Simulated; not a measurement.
# The cost of calculations on C2H5BSe

C2H5BSe (SMILES B[Se]C=C) has 9 atoms, and is taken here as neutral and with spin multiplicity 1. A run at the CCSD(T)/def2-TZVPP level (211 basis functions) took 2.6 min, on 2 threads of an Arm Neoverse V2. Every run below took under five minutes.

Neighbour distances include: C–Se 1.90 Å, B–Se 1.89 Å, C–C 1.32 Å, C–H 1.08 Å. Single points, computed with an electronic-structure code. Each run used 2 threads of an Arm Neoverse V2.

| Method | Basis | Energy (hartree) | Correlation energy (hartree) | HOMO–LUMO gap (eV) | Dipole (D) | Wall time | Notes |
| --- | --- | --- | --- | --- | --- | --- | --- |
| LDA | def2-TZVPP (211 functions) | −2501.17538 | – | 3.72 | – | 1.6 s |  |
| revPBE-D4 | def2-TZVPP (211 functions) | −2505.43071 | – | 3.80 | – | 2.6 s |  |
| B97M-V | def2-TZVPP (211 functions) | −2505.21332 | – | 4.21 | – | 13 s |  |
| r²SCAN-D4 | def2-TZVPP (211 functions) | −2505.55961 | – | 4.21 | 1.23 | 7.0 s | also forces |
| HSE06-D4 | def2-TZVPP (211 functions) | −2505.21793 | – | 4.87 | – | 4.3 s |  |
| PBE0-D4 | def2-TZVPP (211 functions) | −2505.22197 | – | 5.63 | – | 3.9 s |  |
| r²SCAN0-D4 | def2-TZVPP (211 functions) | −2505.54260 | – | 5.92 | – | 7.0 s |  |
| B2PLYP | def2-TZVPP (211 functions) | −2505.15860 | – | – | – | 7.5 s | 12 frozen orbitals |
| MP2 | def2-QZVPP (410 functions) | −2504.27526 | −1.03171 | – | – | 29 s | 12 frozen orbitals |
| RPA@PBE | def2-TZVPP (211 functions) | −2504.29467 | −1.15183 | – | – | 8.0 s | 12 frozen orbitals |
| CCSD(T) | def2-TZVPP (211 functions) | −2503.95935 | −0.76765 | – | – | 2.6 min | 12 frozen orbitals |

At the same numerical settings on the same kind of machine, B2PLYP/def2-TZVPP took about 4.8 times as long as LDA/def2-TZVPP, RPA@PBE/def2-TZVPP about 5.2 times and CCSD(T)/def2-TZVPP about 100 times. No ratio to LDA/def2-TZVPP is drawn for r²SCAN-D4/def2-TZVPP or MP2/def2-QZVPP, since the runs differ in settings.

The CCSD(T)/def2-TZVPP run was launched with `dft run in.yaml --threads 2 --pin off --events-out ev --progress --plain --max-ram 4352MiB`.

Each time is the wall time of a single run on a shared host, where other jobs can slow it. The program was a development build of December 2026, and later builds may differ in speed. Unless noted, its times include a search for a lower state from other starts. Results belong to these settings; their convergence is not shown here.
